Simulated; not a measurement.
# Timings for C4H4S: revPBE, CAM-B3LYP and more

C4H4S has 9 atoms, and is taken here with a charge of +1 and with spin multiplicity 2. A run at the CAM-B3LYP-D3(BJ)-ATM/ANO-RCC-VTZP level (210 basis functions) took 18 s, on 2 threads of an Arm Neoverse V1. Every run below took under a minute.

Neighbour distances: C–S 1.70 Å, C–C 1.32 to 1.43 Å, S–H 1.34 Å, C–H 1.08 Å. Single points, computed with an electronic-structure code. Hardware for each run: 2 threads of an Arm Neoverse V1.

| Method | Basis | Energy (hartree) | Wall time | Notes |
| --- | --- | --- | --- | --- |
| revPBE | aug-cc-pVDZ (155 functions) | −552.53445 | 6.5 s | unrestricted; also forces |
| CAM-B3LYP-D3(BJ)-ATM | ANO-RCC-VTZP (210 functions) | −553.77524 | 18 s | unrestricted |
| r²SCAN50 | def2-TZVP (185 functions) | −552.52296 | 11 s | restricted open-shell |

No ratio to revPBE/aug-cc-pVDZ is drawn for CAM-B3LYP-D3(BJ)-ATM/ANO-RCC-VTZP or r²SCAN50/def2-TZVP, since the runs differ in settings.

The CAM-B3LYP-D3(BJ)-ATM/ANO-RCC-VTZP run was launched with `dft run in.yaml --threads 2 --pin off --events-out ev --progress --plain --max-ram 4352MiB`.

Times are wall-clock times, each measured once on a shared host, where other jobs can slow it. The program was a development build of December 2026, and later builds may differ in speed. Unless noted, its times include a search for a lower state from other starts. Results belong to these settings; their convergence is not shown here.
